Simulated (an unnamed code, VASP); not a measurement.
# How long does r²SCAN take for ZrCu3?

The system is a crystal of composition ZrCu3. A run at the r²SCAN level (8 atoms, 4×4×4 k mesh) needed 9.5 min in VASP, with 1 MPI rank on an Intel Xeon (Emerald Rapids).

Cell: 8 atoms, space group P6_3/mmc, edges of 5.656, 5.656 and 4.244 Å, angles of 90°, 90° and 120°, 14.70 Å³ per atom. Single point with forces, stress and fields on a grid, run with VASP 6.6.1. Settings: plane waves to 660 eV with PAW (Cu, Zr_sv); a 4×4×4 k mesh; no spin polarisation. r²SCAN took 9.5 min with 1 MPI rank on an Intel Xeon (Emerald Rapids). Result: no gap, pressure −2.2 GPa, largest force 0.162 eV/Å.

The time of r²SCAN includes a first step with PBE, which took 3.1 min.

Another cell: 8 atoms, space group P6_3/mmc, edges of 5.540, 5.540 and 3.953 Å, angles of 90°, 90° and 120°, 13.14 Å³ per atom. Single point with forces, stress, populations and fields on a grid, computed with the unnamed code. Settings: plane waves to 420 eV with PAW; a 6×6×10 k mesh; no spin polarisation; PBE. Result: no gap, pressure 36.7 GPa, largest force 3.411 eV/Å.

The forces show that the atoms are well away from equilibrium.

Each step of the r²SCAN run was launched with `mpirun -np 1 vasp_std > vasp.out`.

Times are wall-clock times, each measured once on a host shared with other jobs, which makes it rough. The unnamed code was a development build of December 2026. Results belong to these settings; their convergence is not shown here.
